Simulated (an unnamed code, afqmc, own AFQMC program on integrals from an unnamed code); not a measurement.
# What PBE and CCSDT(Q) cost for BSiH2

BSiH2 has 4 atoms, and is taken here with a charge of +1 and with spin multiplicity 3, which need not be its ground state. A run at the CCSDT(Q)/cc-pVTZ level (92 basis functions) took 21 s in the unnamed code, on one NVIDIA H100 GPU and 2 threads of an AMD EPYC 7R13 (Zen 3).

Neighbour distances: B–Si 1.92 Å, Si–H 1.51 Å, B–H 1.19 Å. Single points, run with the unnamed code.

| Method | Basis | Energy (hartree) | Correlation energy (hartree) | Wall time | Hardware | Notes |
| --- | --- | --- | --- | --- | --- | --- |
| LDA | cc-pVTZ (92 functions) | −313.60718 | – | 8.5 s | 1 × NVIDIA H100 + 2 threads, AMD EPYC 7R13 (Zen 3) | unrestricted |
| PBE | cc-pVTZ (92 functions) | −314.88712 | – | 9.0 s | 1 × NVIDIA H100 + 2 threads, AMD EPYC 7R13 (Zen 3) | unrestricted |
| r²SCAN | cc-pVTZ (92 functions) | −315.03598 | – | 10 s | 1 × NVIDIA H100 + 2 threads, AMD EPYC 7R13 (Zen 3) | unrestricted |
| HF | cc-pVTZ (92 functions) | −314.37435 | – | 2.2 s | 1 thread, AMD EPYC 7R13 (Zen 3) | unrestricted |
| B3LYP | cc-pVTZ (92 functions) | −315.10471 | – | 9.0 s | 1 × NVIDIA H100 + 2 threads, AMD EPYC 7R13 (Zen 3) | unrestricted |
| PBE0 | cc-pVTZ (92 functions) | −314.91873 | – | 7.5 s | 1 × NVIDIA H100 + 2 threads, AMD EPYC 7R13 (Zen 3) | unrestricted |
| ωB97M-V | cc-pVTZ (92 functions) | −315.03772 | – | 8.5 s | 1 × NVIDIA H100 + 2 threads, AMD EPYC 7R13 (Zen 3) | unrestricted |
| B2PLYP | cc-pVTZ (92 functions) | −314.92877 | – | 8.5 s | 1 × NVIDIA H100 + 2 threads, AMD EPYC 7R13 (Zen 3) | 6 frozen orbitals; unrestricted |
| RPA@PBE | cc-pVTZ (92 functions) | −314.68389 | −0.34109 | 8.5 s | 1 × NVIDIA H100 + 2 threads, AMD EPYC 7R13 (Zen 3) | 6 frozen orbitals; unrestricted |
| CCSD(T) | cc-pVTZ (92 functions) | −314.55673 | −0.18237 | 8.5 s | 1 × NVIDIA H100 + 2 threads, AMD EPYC 7R13 (Zen 3) | 6 frozen orbitals; unrestricted |
| CCSD(T) | def2-QZVPP (187 functions) | −314.57136 | −0.19068 | 12 s | 1 × NVIDIA H100 + 2 threads, AMD EPYC 7R13 (Zen 3) | 6 frozen orbitals; unrestricted |
| CCSDT(Q) | cc-pVTZ (92 functions) | −314.55895 | −0.18459 | 21 s | 1 × NVIDIA H100 + 2 threads, AMD EPYC 7R13 (Zen 3) | 6 frozen orbitals; unrestricted |
| CCSDTQ | 6-31G (26 functions) | −314.40512 | −0.10148 | 23 s | 1 × NVIDIA H100 + 2 threads, AMD EPYC 7R13 (Zen 3) | 6 frozen orbitals; unrestricted |
| full CI | 6-31G (26 functions) | −314.40512 | – | 20 s | 1 × NVIDIA H100 + 2 threads, AMD EPYC 7R13 (Zen 3) | 6 frozen orbitals; restricted open-shell |

No ratio to PBE/cc-pVTZ is drawn for the higher levels, because of different settings or searches for a lower state. CCSDT(Q)/cc-pVTZ lies 2.22 millihartree below CCSD(T)/cc-pVTZ. The T1 diagnostic reaches 0.046, so coupled cluster is less dependable here than usual.

The geometry is the same as above. Single point, computed with afqmc (an in-house AFQMC program). Settings: cc-pVTZ (92 functions); unrestricted; 8 correlated electrons; integrals made beforehand. AFQMC/CISD (phaseless, with the CISD trial state; statistical error 0.16 millihartree) result: energy −314.55760 hartree.

The CCSDT(Q)/cc-pVTZ run was launched with `dft run in.yaml --threads 2 --pin off --events-out ev --progress --plain --max-ram 24576MiB --backend cuda --devices 0, --max-vram 18GiB`.

Times are wall-clock times, each measured once on a shared host, where other jobs can slow it. Other jobs may have used the GPU too. The times of the unnamed code are those of a development build of December 2026. Unless noted, its times include a search for a lower state from other starts. Results belong to these settings; their convergence is not shown here.
